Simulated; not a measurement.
# Al2SiH5OF at 2 levels of theory: results, times and hardware

Al2SiH5OF has 10 atoms, and is taken here as neutral and with spin multiplicity 1. A run at the r²SCAN-D4/def2-SVP level (107 basis functions) finished in 1.4 s, on 2 threads of an Intel Xeon Platinum 8488C (Sapphire Rapids). Every run below took under ten seconds.

Neighbour distances include: Al–Si 2.54 Å, Al–Al 2.67 Å, Al–F 1.65 Å, Si–O 1.65 Å. Single points, computed with an electronic-structure code. Each run used 2 threads of an Intel Xeon Platinum 8488C (Sapphire Rapids).

| Method | Basis | Energy (hartree) | HOMO–LUMO gap (eV) | Wall time | Notes |
| --- | --- | --- | --- | --- | --- |
| r²SCAN-D4 | def2-SVP (107 functions) | −951.98391 | 2.70 | 1.4 s | no search from other starts |
| HF | STO-3G (42 functions) | −938.49127 | – | 0.20 s |  |

No ratio is drawn from the two times, since the runs differ in settings.

The r²SCAN-D4/def2-SVP run was launched with `dft run input.yaml --threads 2 --pin off --max-ram 4350MiB --events-out events.jsonl --progress --plain --runs-dir runs`.

Each time is the wall time of a single run on a shared host, where other jobs can slow it. The program was a development build of December 2026, and later builds may differ in speed. Unless noted, its times include a search for a lower state from other starts. Results belong to these settings; their convergence is not shown here.
